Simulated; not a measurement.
# The cost of calculations on C3H4F4

C3H4F4 (SMILES CC(F)C(F)(F)F) has 11 atoms, and is taken here as neutral and with spin multiplicity 3, which need not be its ground state. A run at the PBE0/def2-SVPD level (184 basis functions) finished in 37 s, on 2 threads of an Arm Neoverse V2.

Neighbour distances: C–F 1.33 to 1.37 Å, C–C 1.51 to 1.52 Å, C–H 1.10 Å. Single point, run with an electronic-structure code. Settings: def2-SVPD (184 functions); unrestricted. PBE0 took 37 s on 2 threads of an Arm Neoverse V2. Result: energy −514.90199 hartree.

Another geometry was used too. Neighbour distances: C–F 1.33 to 1.37 Å, C–C 1.52 to 1.54 Å, C–H 1.09 to 1.10 Å. Single point, computed with an electronic-structure code. Settings: def2-SVP (118 functions); unrestricted; no search from other starts. r²SCAN-D4 took 8.1 s on 2 threads of an Arm Neoverse V2. Result: energy −515.14387 hartree.

The PBE0/def2-SVPD run was launched with `dft run input.yaml --threads 2 --pin off --max-ram 5220MiB --events-out events.jsonl --progress --plain --runs-dir runs`.

Times are wall-clock times, each measured once on a shared host, where other jobs can slow it. The times of the program are those of a development build of December 2026. Unless noted, its times include a search for a lower state from other starts. The results hold for the settings shown, and need not be converged.
